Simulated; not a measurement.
# What LDA and r²SCAN cost for Ta16SiN16

The system is a supercell of composition Ta16SiN16. A run at the r²SCAN level (33 atoms, 3×3×3 k mesh) needed 13 s, on 8 threads of an Intel Xeon Platinum 8488C (Sapphire Rapids). Every run below took under a minute.

Cell: 33 atoms, edges of 7.648 Å, angles of 109.5°, 10.44 Å³ per atom. Single points with forces, computed with an electronic-structure code. Settings: a 3×3×3 k mesh; no spin polarisation. Hardware for each run: 8 threads of an Intel Xeon Platinum 8488C (Sapphire Rapids).

| Method | Basis | Gap (eV) | Largest force (eV/Å) | Wall time |
| --- | --- | --- | --- | --- |
| LDA | PAW (an earlier set), 420 eV | none | 0.272 | 8.9 s |
| PBEsol | PAW (an earlier set), 420 eV | none | 0.166 | 8.4 s |
| r²SCAN | PAW (an earlier set), 500 eV | none | 0.405 | 13 s |

No ratio to LDA is drawn for r²SCAN, since the runs differ in settings.

The r²SCAN run was launched with `dft run input.yaml --threads 8 --pin off --max-ram 18841MiB --backend cpu --events-out ev --progress --plain --runs-dir out`.

Times are wall-clock times, each measured once on a host shared with other jobs, which makes it rough. The times of the program are those of a development build of December 2026. The results hold for the settings shown, and need not be converged.
